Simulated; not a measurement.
# What PBEsol and HSE06 cost for HfSi95C96

The system is a supercell of composition HfSi95C96 with a charge of −1 per cell. A run at the HSE06 level (192 atoms, 1×1×1 shifted k mesh) finished in 3.0 min, on one NVIDIA GB200 GPU and 8 threads of an Arm Neoverse V2.

Cell: 192 atoms, edges of 12.312, 15.994 and 10.076 Å, angles of 90°, 10.33 Å³ per atom. Single point with forces, populations and analysis of states, computed with an electronic-structure code. Settings: plane waves to 420 eV with PAW; a 1×1×1 shifted k mesh; spin-polarised; symmetry off. HSE06 took 3.0 min on one NVIDIA GB200 GPU and 8 threads of an Arm Neoverse V2. Result: largest force 0.222 eV/Å.

At one k point in this cell, the results of HSE06 may be off.

Starting cell: 192 atoms, edges of 12.312, 15.994 and 10.076 Å, angles of 90°, 10.33 Å³ per atom. Its atoms' positions may differ from those above. Relaxation of the atoms, run with an electronic-structure code. Further output: populations. Settings: plane waves to 420 eV with PAW; a 1×1×1 shifted k mesh; spin-polarised; symmetry off. PBEsol took 13 s on one NVIDIA GB200 GPU and 8 threads of an Arm Neoverse V2. Result: gap 0.06 eV, net moment 0.88 μB.

The HSE06 run was launched with `dft run in.yaml --threads 8 --pin off --max-ram 118750MiB --runs-dir r --events-out ev --progress --plain --backend cuda --devices 0, --max-vram 170GiB`.

Times are wall-clock times, each measured once on a host shared with other jobs, which makes it rough. Other jobs may have used the GPU too. The times of the program are those of a development build of December 2026. With spin, its times can include a search for a lower state. Gaps lie between the cell's highest filled and lowest empty level on the k mesh. Some runs may not have reached the lowest state. Results belong to these settings; their convergence is not shown here.
